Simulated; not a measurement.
# What PBE and MP2 cost for C16H10

C16H10 (SMILES c1cc2ccc3cccc4ccc(c1)c2c34) has 26 atoms, and is taken here as neutral and with spin multiplicity 1. A run at the MP2/def2-SVP level (274 basis functions) took 18 s, on 4 threads of an AMD EPYC 7R43 (Zen 3), building on an earlier run. Every run below took under a minute.

Neighbour distances: C–C 1.37 to 1.44 Å, C–H 1.09 Å. Single points, run with an electronic-structure code. Settings: no search from other starts; started from an earlier run. Each one ran with 4 threads of an AMD EPYC 7R43 (Zen 3).

| Method | Basis | Energy (hartree) | Correlation energy (hartree) | HOMO–LUMO gap (eV) | Wall time | Notes |
| --- | --- | --- | --- | --- | --- | --- |
| PBE-D4 | def2-TZVP (556 functions) | −615.23407 | – | 2.62 | 21 s | also forces |
| r²SCAN-D4 | def2-TZVP (556 functions) | −615.64695 | – | 2.81 | 29 s |  |
| HF | 6-31G (164 functions) | −611.54908 | – | 8.62 | 4.4 s |  |
| B3LYP-D4 | 6-31G (164 functions) | −615.69784 | – | 3.83 | 6.0 s |  |
| PBE0-D4 | def2-TZVP (556 functions) | −615.28260 | – | 4.05 | 58 s | also forces |
| MP2 | def2-SVP (274 functions) | −613.37054 | −2.05845 | – | 18 s | 16 frozen orbitals |

No ratio to PBE-D4/def2-TZVP is drawn for the higher levels, because of different settings or a start from an earlier run.

The MP2/def2-SVP run was launched with `dft run in.yaml --threads 4 --pin off --events-out ev --progress --plain --max-ram 9574MiB`.

Times are wall-clock times, each measured once on a host shared with other jobs, which makes it rough. The times of the program are those of a development build of December 2026. The results hold for the settings shown, and need not be converged.
